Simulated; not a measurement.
# The cost of calculations on GeSiHBr

GeSiHBr (SMILES [SiH]#[Ge][Br]) has 4 atoms, and is taken here as neutral and with spin multiplicity 1. A run at the r²SCAN-D4/def2-SVP level (87 basis functions) finished in 2.9 s, on 1 thread of an Arm Neoverse V1. Every run below took under ten seconds.

Neighbour distances: Ge–Br 2.40 Å, Ge–Si 2.45 Å, Si–H 1.52 Å. Single points, computed with an electronic-structure code. Hardware for each run: 1 thread of an Arm Neoverse V1.

| Method | Basis | Energy (hartree) | Wall time | Notes |
| --- | --- | --- | --- | --- |
| r²SCAN-D4 | def2-SVP (87 functions) | −4940.51576 | 2.9 s | no search from other starts |
| HF | STO-3G (46 functions) | −4882.54027 | 0.40 s |  |

No cost ratio is given, since the runs differ in settings.

The r²SCAN-D4/def2-SVP run was launched with `dft run input.yaml --threads 1 --pin off --max-ram 2610MiB --events-out events.jsonl --progress --plain --runs-dir runs`.

Times are wall-clock times, each measured once on a shared host, where other jobs can slow it. The program was a development build of December 2026, and later builds may differ in speed. Unless noted, its times include a search for a lower state from other starts. Results belong to these settings; their convergence is not shown here.
